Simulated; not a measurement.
# What PBE and HSE06 cost for ThB

The system is a crystal of composition ThB. A run at the HSE06 level (2 atoms, 6×6×6 k mesh) took 27 s, on 2 threads of an Intel Xeon Platinum 8375C (Ice Lake). Every run below took under a minute.

Cell: 2 atoms, space group Fm-3m, edges of 3.889 Å, angles of 60°, 20.79 Å³ per atom. Single points with forces and stress, run with an electronic-structure code. Settings: no spin polarisation. Hardware for each run: 2 threads of an Intel Xeon Platinum 8375C (Ice Lake).
- PBE (plane waves to 420 eV with PAW; 10×10×10 mesh): 0.76 s; no gap, pressure 0.0 GPa
- r²SCAN (plane waves to 500 eV with PAW; 10×10×10 mesh; also populations and fields on a grid): 2.5 s; no gap, pressure 1.2 GPa
- HSE06 (plane waves to 420 eV with PAW; 6×6×6 mesh; also populations and fields on a grid): 27 s; no gap, pressure 0.0 GPa

No ratio to PBE is drawn for r²SCAN or HSE06, since the runs differ in settings.

The HSE06 run was launched with `dft run input.yaml --threads 2 --pin off --max-ram 3072MiB --backend cpu --events-out ev --progress --plain --runs-dir out`.

Each time is the wall time of a single run on a shared host, where other jobs can slow it. The program was a development build of December 2026, and later builds may differ in speed. The results hold for the settings shown, and need not be converged.
